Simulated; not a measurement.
# How long does r²SCAN take for Sn4Si3?

The system is a crystal of composition Sn4Si3. A run at the r²SCAN level (7 atoms, 10×10×4 k mesh) needed 6.6 min, on 1 thread of an Intel Xeon at 2.7 GHz.

Cell: 7 atoms, space group C2/m, edges of 4.227, 4.227 and 12.153 Å, angles of 93°, 93° and 56.5°, 25.81 Å³ per atom. Single points with forces, stress, bands on a path, DOS, Bader charges, populations and fields on a grid, computed with an electronic-structure code. Settings: a 10×10×4 k mesh; no spin polarisation. Hardware for each run: 1 thread of an Intel Xeon at 2.7 GHz.

| Method | Basis | Gap (eV) | Pressure (GPa) | Largest force (eV/Å) | Wall time |
| --- | --- | --- | --- | --- | --- |
| PBE | PAW, 420 eV | none | 0.0 | 0.007 | 4.5 min |
| r²SCAN | PAW, 500 eV | none | −1.4 | 0.126 | 6.6 min |

No cost ratio is given, since the runs differ in settings.

The r²SCAN run was launched with `dft run input.yaml --threads 1 --pin off --max-ram 2560MiB --backend cpu --events-out ev --progress --plain --runs-dir out`.

Times are wall-clock times, each measured once on a host shared with other jobs, which makes it rough. The program was a development build of December 2026, and later builds may differ in speed. Results belong to these settings; their convergence is not shown here.
